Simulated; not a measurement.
# YGa10O18 at 4 levels of theory: results, times and hardware

The system is a supercell of composition YGa10O18 with a charge of −3 per cell. A run at the HSE06 level (29 atoms, 1×1×1 shifted k mesh) needed 23 s, on 8 threads of an Intel Xeon Platinum 8259CL (Cascade Lake). Every run below took under a minute.

Cell: 29 atoms, edges of 9.250, 5.877 and 6.416 Å, angles of 103.3°, 103.9° and 90°, 11.34 Å³ per atom. Single points with forces, run with an electronic-structure code. Settings: no spin polarisation. Each run used 8 threads of an Intel Xeon Platinum 8259CL (Cascade Lake).
- LDA (plane waves to 420 eV with PAW (an earlier set); 1×1×1 shifted mesh): 2.1 s; gap 3.90 eV, largest force 0.650 eV/Å
- PBE (plane waves to 420 eV with PAW (an earlier set); 2×2×2 shifted mesh): 4.8 s; gap 3.36 eV, largest force 0.055 eV/Å
- r²SCAN (plane waves to 500 eV with PAW (an earlier set); 1×1×1 shifted mesh): 3.9 s; gap 4.63 eV, largest force 0.470 eV/Å
- HSE06 (plane waves to 420 eV with PAW (an earlier set); 1×1×1 shifted mesh): 23 s; gap 5.89 eV, largest force 0.598 eV/Å

On like hardware and at like settings, HSE06 took about 11 times as long as LDA. No ratio to LDA is drawn for r²SCAN, since the runs differ in settings. The gap is 1.99 eV wider with HSE06 than with LDA.

The HSE06 run was launched with `dft run input.yaml --threads 8 --pin off --max-ram 18841MiB --backend cpu --events-out ev --progress --plain --runs-dir out`.

Each time is the wall time of a single run on a shared host, where other jobs can slow it. The times of the program are those of a development build of December 2026. Gaps lie between the cell's highest filled and lowest empty level on the k mesh. The 1×1×1 mesh is coarse, and a denser one would cost more. The results hold for the settings shown, and need not be converged.
